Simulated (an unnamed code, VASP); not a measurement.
# Ga4As3P at 4 levels of theory: results, times and hardware

The system is a crystal of composition Ga4As3P. A run at the HSE06 level (8 atoms, 4×4×2 k mesh) finished in 60 s in the unnamed code, on 4 threads of an Intel Xeon 6975P-C (Granite Rapids).

Cell: 8 atoms, space group P-4m2, edges of 3.971, 3.971 and 11.210 Å, angles of 90°, 22.09 Å³ per atom. Single points with forces, stress and bands on a path, computed with the unnamed code. Settings: no spin polarisation. Each run used 4 threads of an Intel Xeon 6975P-C (Granite Rapids).

| Method | Basis | k mesh | Gap (eV) | Pressure (GPa) | Largest force (eV/Å) | Wall time | Notes |
| --- | --- | --- | --- | --- | --- | --- | --- |
| PBE | PAW, 420 eV | 6×6×2 | 0.77 | 2.7 | 0.054 | 6.7 s |  |
| r²SCAN | PAW, 500 eV | 6×6×2 | 1.27 | 0.0 | 0.001 | 5.3 s |  |
| HSE06 | PAW, 420 eV | 4×4×2 | 1.69 | 0.7 | 0.005 | 60 s |  |
| PBE0 | PAW, 420 eV | 4×4×2 | 2.29 | 0.5 | 0.006 | 61 s | also fields on a grid |

No ratio to PBE is drawn for r²SCAN, HSE06 or PBE0, since the runs differ in settings.

Starting cell: 8 atoms, space group P-4m2, edges of 4.022, 4.022 and 11.348 Å, angles of 90°, 22.95 Å³ per atom. Relaxation of cell and atoms, run with VASP 6.6.1. Settings: plane waves to 550 eV with PAW (As, Ga_d, P); a 6×6×2 k mesh; no spin polarisation; r²SCAN. Result: relaxed volume 22.10 Å³/atom, gap 1.24 eV.

The HSE06 run was launched with `dft run input.yaml --threads 4 --pin off --max-ram 6451MiB --backend cpu --events-out ev --progress --plain --runs-dir out`.

Times are wall-clock times, each measured once on a shared host, where other jobs can slow it. The times of the unnamed code are those of a development build of December 2026. Gaps are read on the k mesh, which can miss the band edges. The results hold for the settings shown, and need not be converged.
